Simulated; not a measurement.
# CsOsNO3: results and run times by method

The system is a periodic cell of composition CsOsNO3. A run at the HSE06 level (24 atoms, 2×4×2 k mesh) finished in 5.7 min, on 6 threads of an AMD EPYC 9R45 (Zen 5).

Cell: 24 atoms, space group Pnma, edges of 8.435, 7.263 and 8.084 Å, angles of 90°, 20.64 Å³ per atom. Single points with forces, stress, DOS, Bader charges, populations and fields on a grid, run with an electronic-structure code. Settings: no spin polarisation. Each run used 6 threads of an AMD EPYC 9R45 (Zen 5).

| Method | Basis | k mesh | Gap (eV) | Pressure (GPa) | Largest force (eV/Å) | Wall time | Notes |
| --- | --- | --- | --- | --- | --- | --- | --- |
| r²SCAN | PAW (an earlier set), 500 eV | 4×4×4 | 3.35 | 0.0 | 0.004 | 68 s | also bands on a path |
| HSE06 | PAW (an earlier set), 420 eV | 2×4×2 | 4.32 | −1.0 | 0.968 | 5.7 min | also bands on a path |
| PBE0 | PAW (an earlier set), 420 eV | 2×4×2 | 5.09 | −1.1 | 0.987 | 2.4 min |  |

No ratio to r²SCAN is drawn for HSE06 or PBE0, since the runs differ in settings.

Starting cell: 24 atoms, space group Pnma, edges of 8.409, 7.242 and 8.089 Å, angles of 90°, 20.53 Å³ per atom. Relaxation of cell and atoms, computed with an electronic-structure code. Settings: plane waves to 500 eV with PAW (an earlier set); a 4×4×4 k mesh; no spin polarisation. r²SCAN took 75 s on 6 threads of an AMD EPYC 9R45 (Zen 5). Result: relaxed volume 20.64 Å³/atom, gap 3.35 eV.

The HSE06 run was launched with `dft run input.yaml --threads 6 --pin off --max-ram 14336MiB --backend cpu --events-out ev --progress --plain --runs-dir out`.

Each time is the wall time of a single run on a host shared with other jobs, which makes it rough. The program was a development build of December 2026, and later builds may differ in speed. Gaps are read on the k mesh, which can miss the band edges. Results belong to these settings; their convergence is not shown here.
